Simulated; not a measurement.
The cost of calculations on Ti24NO46

The system is a supercell of composition Ti24NO46 with a charge of −1 per cell. A run at the HSE06 level (71 atoms, 1×1×1 shifted k mesh) finished in 22 s, on one NVIDIA GB200 GPU and 8 threads of an Arm Neoverse V2.

Cell: 71 atoms, edges of 9.183, 9.183 and 8.817 Å, angles of 90°, 10.47 Å³ per atom. Single point with forces, populations and analysis of states, run with an electronic-structure code. Settings: plane waves to 420 eV with PAW; a 1×1×1 shifted k mesh; no spin polarisation; symmetry off. HSE06 took 22 s on one NVIDIA GB200 GPU and 8 threads of an Arm Neoverse V2. Result: gap 0.33 eV, largest force 0.275 eV/Å.

At one k point in this cell, the results of HSE06 may be off.

Starting cell: 71 atoms, edges of 9.183, 9.183 and 8.817 Å, angles of 90°, 10.47 Å³ per atom. Its atoms' positions may differ from those above. Relaxation of the atoms, run with an electronic-structure code. Further output: populations. Settings: plane waves to 420 eV with PAW; a 1×1×1 shifted k mesh; no spin polarisation; symmetry off. PBEsol took 7.1 s on one NVIDIA GB200 GPU and 8 threads of an Arm Neoverse V2. Result: gap 0.05 eV.

The HSE06 run was launched with:
    dft run in.yaml --threads 8 --pin off --max-ram 118750MiB --runs-dir r --events-out ev --progress --plain --backend cuda --devices 0, --max-vram 170GiB

Each time is the wall time of a single run on a shared host, where other jobs can slow it. Other jobs may have used the GPU too. The times of the program are those of a development build of December 2026. Gaps lie between the cell's highest filled and lowest empty level on the k mesh. The 1×1×1 mesh is coarse, and a denser one would cost more. Results belong to these settings; their convergence is not shown here.
